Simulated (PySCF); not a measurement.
# The cost of calculations on C3H3N4Yb

C3H3N4Yb has 11 atoms, and is taken here with a charge of −1 and with spin multiplicity 1. A run at the CAM-B3LYP level (194 basis functions) took 16 s in PySCF, on 4 threads of an Intel Xeon 6975P-C (Granite Rapids), building on an earlier run. Every run below took under a minute.

Neighbour distances: Yb–N 2.34 to 2.50 Å, C–N 1.18 Å, N–H 1.02 Å. Single points with forces, computed with PySCF 2.14.0. Settings: Yb def2-SVP with ECP28, N def2-SVP, C def2-SVP, H def2-SVP (194 functions); density fitting; started from an earlier run. Hardware for each run: 4 threads of an Intel Xeon 6975P-C (Granite Rapids).

| Method | Energy (hartree) | HOMO–LUMO gap (eV) | Wall time |
| --- | --- | --- | --- |
| BP86 | −1494.88061 | 1.29 | 14 s |
| CAM-B3LYP | −1494.07159 | 5.90 | 16 s |

No ratio is drawn from the two times, because of a start from an earlier run. The highest filled level lies above zero in at least one run, where the extra charge is then held only by the finite basis.

The CAM-B3LYP run was launched with `OMP_NUM_THREADS=4 python run.py`.

Times are wall-clock times, each measured once on a shared host, where other jobs can slow it. Results belong to these settings; their convergence is not shown here.
